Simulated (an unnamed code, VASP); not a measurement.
Ba8Ti8O23 at 4 levels of theory: results, times and hardware

The system is a supercell of composition Ba8Ti8O23. A run at the HSE06 level (39 atoms, 1×1×1 shifted k mesh) needed 51 s in the unnamed code, on 8 threads of an Intel Xeon Platinum 8488C (Sapphire Rapids).

Cell: 39 atoms, edges of 7.969, 7.969 and 8.411 Å, angles of 90°, 13.70 Å³ per atom. Single points with forces, run with the unnamed code. Settings: no spin polarisation. Hardware for each run: 8 threads of an Intel Xeon Platinum 8488C (Sapphire Rapids).

Method  Basis                         k mesh         Gap (eV)  Largest force (eV/Å)  Wall time
PBE     PAW (an earlier set), 420 eV  2×2×2 shifted  0.05      0.126                 7.5 s
r²SCAN  PAW (an earlier set), 500 eV  1×1×1 shifted  0.10      0.267                 7.6 s
HSE06   PAW (an earlier set), 420 eV  1×1×1 shifted  0.37      0.566                 51 s

No ratio to PBE is drawn for r²SCAN or HSE06, since the runs differ in settings. At one k point in this cell, the results of HSE06 may be off.

Cell: 39 atoms, edges of 7.969, 7.969 and 8.411 Å, angles of 90°, 13.70 Å³ per atom. Its atoms' positions may differ from those above. Single point with forces, stress and fields on a grid, computed with VASP 6.6.1. Settings: plane waves to 580 eV with PAW (Ba_sv, O, Ti_sv); a 1×1×1 k mesh; no spin polarisation; r²SCANh (PRECFOCK = Fast). Result: gap 1.48 eV, pressure 0.8 GPa, largest force 0.267 eV/Å.

The HSE06 run was launched with:
    dft run input.yaml --threads 8 --pin off --max-ram 18841MiB --backend cpu --events-out ev --progress --plain --runs-dir out

Times are wall-clock times, each measured once on a shared host, where other jobs can slow it. The unnamed code was a development build of December 2026, and later builds may differ in speed. Gaps lie between the cell's highest filled and lowest empty level on the k mesh. The 1×1×1 mesh is coarse, and a denser one would cost more. The results hold for the settings shown, and need not be converged.
